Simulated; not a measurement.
# C3H9Cl2InOSi: results and run times by method

C3H9Cl2InOSi (SMILES C[Si](C)(C)[O][In]([Cl])[Cl]) has 17 atoms, and is taken here as neutral and with spin multiplicity 3, which need not be its ground state. A run at the PBE-QIDH/def2-TZVPD level (423 basis functions) took 12 s, on one NVIDIA H100 GPU and 4 threads of an AMD EPYC 7R13 (Zen 3).

Neighbour distances include: In–Cl 2.29 to 2.31 Å, In–O 1.94 Å, Si–O 1.66 Å, Si–C 1.86 to 1.87 Å. Single point, computed with an electronic-structure code. Settings: def2-TZVPD (423 functions); restricted open-shell; density fitting; core potential. SVWN5 took 52 s on one NVIDIA H100 GPU and 4 threads of an AMD EPYC 7R13 (Zen 3). Result: energy −1589.08037 hartree.

Another geometry was used too. Neighbour distances include: In–Cl 2.09 to 2.33 Å, In–O 2.04 Å, Si–O 1.49 Å, Si–C 1.70 to 2.17 Å. The geometry need not be a minimum. Single point, run with an electronic-structure code. Settings: def2-TZVPD (423 functions); unrestricted; scalar-relativistic; core potential. PBE-QIDH (23 frozen orbitals) took 12 s on one NVIDIA H100 GPU and 4 threads of an AMD EPYC 7R13 (Zen 3). Result: energy −1597.03054 hartree.

The PBE-QIDH run was launched with `dft run in.yaml --threads 4 --pin off --events-out ev --progress --plain --max-ram 66560MiB --backend cuda --devices 0, --max-vram 37GiB`.

Times are wall-clock times, each measured once on a shared host, where other jobs can slow it. Other jobs may have used the GPU too. The program was a development build of December 2026, and later builds may differ in speed. Unless noted, its times include a search for a lower state from other starts. Results belong to these settings; their convergence is not shown here.
